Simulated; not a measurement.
# What PBE and CCSD(T) cost for CH4AlOSi

CH4AlOSi has 8 atoms, and is taken here with a charge of +1 and with spin multiplicity 1. A run at the CCSD(T)/def2-TZVPP level (202 basis functions) finished in 57 s, on 2 threads of an Intel Xeon 6975P-C (Granite Rapids). Every run below took under a minute.

Neighbour distances include: Si–O 1.67 Å, Al–O 1.63 Å, Si–C 1.67 Å, Al–H 1.55 Å. No bond of normal length joins CH2AlOSi and H2, which come within 2.08 Å. Single points, computed with an electronic-structure code. Settings: def2-TZVPP (202 functions). Each one ran with 2 threads of an Intel Xeon 6975P-C (Granite Rapids).

| Method | Energy (hartree) | Correlation energy (hartree) | HOMO–LUMO gap (eV) | Wall time | Notes |
| --- | --- | --- | --- | --- | --- |
| PBE-D4 | −646.91702 | – | – | 2.9 s |  |
| r²SCAN-D4 | −647.21422 | – | – | 3.6 s |  |
| B3LYP-D4 | −647.38815 | – | – | 2.8 s |  |
| PBE0-D4 | −646.95718 | – | 2.71 | 2.6 s |  |
| ωB97M-V | −647.24781 | – | – | 7.0 s |  |
| CCSD(T) | −646.24274 | −0.64258 | – | 57 s | 12 frozen orbitals |

With matching settings and hardware, r²SCAN-D4 took about 1.2 times as long as PBE-D4, ωB97M-V about 2.4 times and CCSD(T) about 19 times. The T1 diagnostic reaches 0.048, so coupled cluster is less dependable here than usual.

The CCSD(T) run was launched with `dft run in.yaml --threads 2 --pin off --events-out ev --progress --plain --max-ram 4352MiB`.

Times are wall-clock times, each measured once on a shared host, where other jobs can slow it. The program was a development build of December 2026, and later builds may differ in speed. Unless noted, its times include a search for a lower state from other starts. Results belong to these settings; their convergence is not shown here.
